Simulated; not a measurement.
# The cost of calculations on CH4MgN

CH4MgN has 7 atoms, and is taken here with a charge of −1 and with spin multiplicity 1. A run at the CCSD(T)/def2-TZVPPD level (177 basis functions) finished in 49 s, on 2 threads of an Arm Neoverse V1. Every run below took under a minute.

Neighbour distances: Mg–N 1.95 Å, Mg–C 2.00 Å, N–H 1.01 Å, C–H 1.10 Å. Single points, run with an electronic-structure code. Settings: def2-TZVPPD (177 functions). Hardware for each run: 2 threads of an Arm Neoverse V1.

| Method | Energy (hartree) | Correlation energy (hartree) | HOMO–LUMO gap (eV) | Wall time | Notes |
| --- | --- | --- | --- | --- | --- |
| PBE-D4 | −295.10504 | – | – | 2.0 s |  |
| r²SCAN-D4 | −295.26309 | – | – | 3.9 s |  |
| B3LYP-D4 | −295.38391 | – | – | 2.1 s |  |
| PBE0-D4 | −295.12320 | – | 2.19 | 2.1 s |  |
| ωB97M-V | −295.28397 | – | – | 8.5 s |  |
| CCSD(T) | −294.89799 | −0.68167 | – | 49 s | 3 frozen orbitals |

On like hardware and at like settings, r²SCAN-D4 took about 1.9 times as long as PBE-D4, ωB97M-V about 4.2 times and CCSD(T) about 24 times. The highest filled level lies above zero in at least one run, where the extra charge is then held only by the finite basis.

The CCSD(T) run was launched with `dft run in.yaml --threads 2 --pin off --events-out ev --progress --plain --max-ram 4352MiB`.

Times are wall-clock times, each measured once on a shared host, where other jobs can slow it. The times of the program are those of a development build of December 2026. Unless noted, its times include a search for a lower state from other starts. Results belong to these settings; their convergence is not shown here.
